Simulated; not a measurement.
# InNH4S2 at 2 levels of theory: results, times and hardware

InNH4S2 has 8 atoms, and is taken here as neutral and with spin multiplicity 1. A run at the r²SCAN-D4/def2-SVP level (96 basis functions) finished in 0.72 s, on 2 threads of an AMD EPYC 9B45 (Zen 5).

Neighbour distances include: In–S 2.44 to 2.82 Å, In–N 2.05 Å, S–S 2.09 Å, In–H 1.71 Å. Single points, run with an electronic-structure code. Each one ran with 2 threads of an AMD EPYC 9B45 (Zen 5).
- r²SCAN-D4 (def2-SVP, 96 functions; no search from other starts; core potential): 0.72 s; energy −1043.38315 hartree, HOMO–LUMO gap 3.81 eV
- HF (STO-3G, 54 functions): 0.26 s; energy −6525.33614 hartree

No ratio is drawn from the two times, since the runs differ in settings.

The r²SCAN-D4/def2-SVP run was launched with `dft run input.yaml --threads 2 --pin off --max-ram 5220MiB --events-out events.jsonl --progress --plain --runs-dir runs`.

Each time is the wall time of a single run on a shared host, where other jobs can slow it. The program was a development build of December 2026, and later builds may differ in speed. Unless noted, its times include a search for a lower state from other starts. The results hold for the settings shown, and need not be converged.
